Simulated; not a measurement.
# C2H8GeS: results and run times by method

C2H8GeS (SMILES C[CH2][GeH2][SH]) has 12 atoms, and is taken here as neutral and with spin multiplicity 1. A run at the CCSD(T)/def2-TZVPP level (264 basis functions) needed 3.2 min, on 4 threads of an Arm Neoverse V2. Every run below took under five minutes.

Neighbour distances include: Ge–S 2.23 Å, Ge–C 1.96 Å, C–C 1.52 Å, Ge–H 1.54 Å. Single points, run with an electronic-structure code. Each run used 4 threads of an Arm Neoverse V2.

| Method | Basis | Energy (hartree) | Correlation energy (hartree) | HOMO–LUMO gap (eV) | Dipole (D) | Wall time | Notes |
| --- | --- | --- | --- | --- | --- | --- | --- |
| BLYP-D4 | def2-TZVPP (264 functions) | −2556.30283 | – | 5.29 | – | 2.2 s |  |
| revPBE-D4 | def2-TZVPP (264 functions) | −2556.05760 | – | 5.43 | – | 1.9 s |  |
| B97M-V | def2-TZVPP (264 functions) | −2555.80665 | – | 6.03 | – | 9.0 s |  |
| r²SCAN-D4 | def2-TZVPP (264 functions) | −2556.20495 | – | 5.96 | 1.97 | 4.7 s | also forces |
| HSE06-D4 | def2-TZVPP (264 functions) | −2555.78377 | – | 6.76 | – | 3.4 s |  |
| PBE0-D4 | def2-TZVPP (264 functions) | −2555.79676 | – | 7.53 | – | 3.1 s |  |
| r²SCANh-D4 | def2-TZVPP (264 functions) | −2556.19354 | – | 6.74 | – | 5.5 s |  |
| B2PLYP | def2-TZVPP (264 functions) | −2555.71274 | – | – | – | 5.5 s | 16 frozen orbitals |
| MP2 | def2-QZVPP (513 functions) | −2554.51942 | −1.10059 | – | – | 24 s | 16 frozen orbitals |
| RPA@PBE | def2-TZVPP (264 functions) | −2554.64310 | −1.34124 | – | – | 5.0 s | 16 frozen orbitals |
| CCSD(T) | def2-TZVPP (264 functions) | −2554.24444 | −0.88254 | – | – | 3.2 min | 16 frozen orbitals |

On like hardware and at like settings, B2PLYP/def2-TZVPP took about 2.6 times as long as BLYP-D4/def2-TZVPP, RPA@PBE/def2-TZVPP about 2.3 times and CCSD(T)/def2-TZVPP about 88 times. No ratio to BLYP-D4/def2-TZVPP is drawn for r²SCAN-D4/def2-TZVPP or MP2/def2-QZVPP, since the runs differ in settings.

The CCSD(T)/def2-TZVPP run was launched with `dft run in.yaml --threads 4 --pin off --events-out ev --progress --plain --max-ram 10444MiB`.

Times are wall-clock times, each measured once on a host shared with other jobs, which makes it rough. The program was a development build of December 2026, and later builds may differ in speed. Unless noted, its times include a search for a lower state from other starts. The results hold for the settings shown, and need not be converged.
